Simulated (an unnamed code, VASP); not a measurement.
Timings for B16P15: PBE, PBE0 and more

The system is a supercell of composition B16P15 with a charge of +1 per cell. A run at the PBE0 level (31 atoms, 1×1×1 k mesh) finished in 3.8 min in VASP, with 1 MPI rank on an Intel Xeon Platinum 8375C (Ice Lake).

Cell: 31 atoms, edges of 7.878 Å, angles of 109.5°, 12.14 Å³ per atom. Single points with forces, run with the unnamed code. Settings: no spin polarisation. Each one ran with one NVIDIA H100 GPU and 2 threads of an AMD EPYC 7R13 (Zen 3).

Method  Basis                         k mesh         Gap (eV)  Largest force (eV/Å)
LDA     PAW (an earlier set), 420 eV  1×1×1 shifted  2.21      0.135
PBE     PAW (an earlier set), 420 eV  2×2×2 shifted  1.26      0.066
r²SCAN  PAW (an earlier set), 500 eV  1×1×1 shifted  2.39      0.033

No ratio to PBE is drawn for r²SCAN, since the runs differ in settings.

Cell: 31 atoms, edges of 7.878 Å, angles of 109.5°, 12.14 Å³ per atom. Its atoms' positions may differ from those above. Single points with forces and stress, run with VASP 6.6.1. Settings: plane waves to 420 eV with PAW (B, P); a 1×1×1 k mesh; no spin polarisation.

Method  Largest force (eV/Å)  Wall time  Hardware                                               Notes
PBE     0.058                 1.8 min    1 MPI rank, Intel Xeon Platinum 8259CL (Cascade Lake)
PBE0    0.122                 3.8 min    1 MPI rank, Intel Xeon Platinum 8375C (Ice Lake)       PRECFOCK = Fast; also fields on a grid

No ratio is drawn from the two times, since the runs differ in hardware and settings. The time of PBE0 includes a first step with PBE, which took 75 s.

Each step of the PBE0 run was launched with:
    mpirun -np 1 vasp_gam > vasp.out

Times are wall-clock times, each measured once on a shared host, where other jobs can slow it. The unnamed code was a development build of December 2026. Gaps lie between the cell's highest filled and lowest empty level on the k mesh. The 1×1×1 mesh is coarse, and a denser one would cost more. The results hold for the settings shown, and need not be converged.
